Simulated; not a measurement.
# What HF and r²SCAN cost for GaAlBSiH6

GaAlBSiH6 has 10 atoms, and is taken here with a charge of +1 and with spin multiplicity 1. A run at the r²SCAN-D4/def2-SVP level (112 basis functions) took 2.1 s, on 2 threads of an Intel Xeon Platinum 8259CL (Cascade Lake). Every run below took under ten seconds.

Neighbour distances include: B–Si 1.93 Å, Al–B 2.05 Å, Si–H 1.48 Å, Al–H 1.65 to 1.70 Å. No bond of normal length joins AlBSiH6 and Ga, which come within 2.47 Å. Single points, computed with an electronic-structure code. Each run used 2 threads of an Intel Xeon Platinum 8259CL (Cascade Lake).

| Method | Basis | Energy (hartree) | HOMO–LUMO gap (eV) | Wall time | Notes |
| --- | --- | --- | --- | --- | --- |
| r²SCAN-D4 | def2-SVP (112 functions) | −2484.39691 | 3.21 | 2.1 s | no search from other starts |
| HF | STO-3G (47 functions) | −2453.05160 | – | 1.4 s |  |

No ratio is drawn from the two times, since the runs differ in settings.

The r²SCAN-D4/def2-SVP run was launched with `dft run input.yaml --threads 2 --pin off --max-ram 4350MiB --events-out events.jsonl --progress --plain --runs-dir runs`.

Each time is the wall time of a single run on a shared host, where other jobs can slow it. The times of the program are those of a development build of December 2026. Unless noted, its times include a search for a lower state from other starts. The results hold for the settings shown, and need not be converged.
